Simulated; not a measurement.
# What PBE and HSE06 cost for Ga8Se3S5

The system is a crystal of composition Ga8Se3S5. A run at the HSE06 level (16 atoms, 4×4×1 k mesh) finished in 1.8 min, on 4 threads of an AMD EPYC 9R45 (Zen 5). Every run below took under five minutes.

Cell: 16 atoms, space group Pm, edges of 7.313, 3.658 and 15.698 Å, angles of 90°, 89.7° and 120°, 22.73 Å³ per atom. Single points with bands on a path, computed with an electronic-structure code. Settings: plane waves to 420 eV with PAW; a 4×4×1 k mesh; no spin polarisation. Each one ran with 4 threads of an AMD EPYC 9R45 (Zen 5).

| Method | Gap (eV) | Pressure (GPa) | Largest force (eV/Å) | Wall time | Notes |
| --- | --- | --- | --- | --- | --- |
| PBE-D3(BJ) | 1.32 | 0.1 | 0.020 | 4.1 s | also forces and stress |
| HSE06 | 2.10 | – | – | 1.8 min |  |

No ratio is drawn from the two times, since the runs differ in settings. From PBE-D3(BJ) to HSE06 the gap goes from 1.32 to 2.10 eV.

The HSE06 run was launched with `dft run input.yaml --threads 4 --pin off --max-ram 10240MiB --backend cpu --events-out ev --progress --plain --runs-dir out`.

Times are wall-clock times, each measured once on a host shared with other jobs, which makes it rough. The times of the program are those of a development build of December 2026. Gaps are read on the k mesh, which can miss the band edges. Results belong to these settings; their convergence is not shown here.
